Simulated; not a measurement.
# Timings for MoClF5: HF and r²SCAN

MoClF5 has 7 atoms, and is taken here as neutral and with spin multiplicity 1. A run at the r²SCAN-D4/def2-SVP level (119 basis functions) needed 3.3 s, on 2 threads of an Arm Neoverse V2. Every run below took under ten seconds.

Neighbour distances: Mo–F 1.71 to 1.73 Å, Cl–F 1.74 Å. No bond of normal length joins ClF and MoF4, which come within 2.59 Å. Single points, run with an electronic-structure code. Each run used 2 threads of an Arm Neoverse V2.

| Method | Basis | Energy (hartree) | HOMO–LUMO gap (eV) | Wall time | Notes |
| --- | --- | --- | --- | --- | --- |
| r²SCAN-D4 | def2-SVP (119 functions) | −1026.86696 | 0.93 | 3.3 s | no search from other starts; core potential |
| HF | STO-3G (61 functions) | −4880.73671 | – | 1.3 s |  |

No ratio is drawn from the two times, since the runs differ in settings.

The r²SCAN-D4/def2-SVP run was launched with `dft run input.yaml --threads 2 --pin off --max-ram 5220MiB --events-out events.jsonl --progress --plain --runs-dir runs`.

Times are wall-clock times, each measured once on a host shared with other jobs, which makes it rough. The program was a development build of December 2026, and later builds may differ in speed. Unless noted, its times include a search for a lower state from other starts. The results hold for the settings shown, and need not be converged.
